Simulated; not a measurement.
# What PBE and CCSD(T) cost for C3H3O

C3H3O has 7 atoms, and is taken here with a charge of −1 and with spin multiplicity 1. A run at the CCSD(T)/def2-TZVPPD level (202 basis functions) finished in 84 s, on 2 threads of an Arm Neoverse V1.

Neighbour distances: C–O 1.22 Å, C–C 1.37 to 1.45 Å, C–H 1.10 to 1.13 Å. Single points, run with an electronic-structure code. Settings: def2-TZVPPD (202 functions). Each one ran with 2 threads of an Arm Neoverse V1.

| Method | Energy (hartree) | Correlation energy (hartree) | HOMO–LUMO gap (eV) | Wall time | Notes |
| --- | --- | --- | --- | --- | --- |
| PBE-D4 | −191.13030 | – | – | 2.5 s |  |
| r²SCAN-D4 | −191.24518 | – | – | 4.6 s |  |
| B3LYP-D4 | −191.36938 | – | – | 3.3 s |  |
| PBE0-D4 | −191.12977 | – | 3.72 | 2.7 s |  |
| ωB97M-V | −191.28236 | – | – | 9.5 s |  |
| CCSD(T) | −190.96610 | −0.77012 | – | 84 s | 4 frozen orbitals |

On like hardware and at like settings, r²SCAN-D4 took about 1.8 times as long as PBE-D4, ωB97M-V about 3.8 times and CCSD(T) about 33 times.

The CCSD(T) run was launched with `dft run in.yaml --threads 2 --pin off --events-out ev --progress --plain --max-ram 4352MiB`.

Each time is the wall time of a single run on a host shared with other jobs, which makes it rough. The times of the program are those of a development build of December 2026. Unless noted, its times include a search for a lower state from other starts. The results hold for the settings shown, and need not be converged.
